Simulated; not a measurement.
# The cost of calculations on ZrSiH6O4

ZrSiH6O4 has 12 atoms, and is taken here as neutral and with spin multiplicity 1. A run at the r²SCAN-D4/def2-SVP level (135 basis functions) finished in 1.5 s, on 2 threads of an AMD EPYC 9R45 (Zen 5).

Neighbour distances include: Zr–Si 2.98 Å, Zr–O 1.89 to 1.93 Å, Si–O 1.60 Å, Zr–H 2.51 to 2.54 Å. Single points, computed with an electronic-structure code. Each run used 2 threads of an AMD EPYC 9R45 (Zen 5).
- r²SCAN-D4 (def2-SVP, 135 functions; no search from other starts; core potential): 1.5 s; energy −640.84088 hartree
- HF (STO-3G, 62 functions): 0.42 s; energy −4087.99406 hartree

No cost ratio is given, since the runs differ in settings.

The r²SCAN-D4/def2-SVP run was launched with `dft run input.yaml --threads 2 --pin off --max-ram 4350MiB --events-out events.jsonl --progress --plain --runs-dir runs`.

Times are wall-clock times, each measured once on a shared host, where other jobs can slow it. The program was a development build of December 2026, and later builds may differ in speed. Unless noted, its times include a search for a lower state from other starts. Results belong to these settings; their convergence is not shown here.
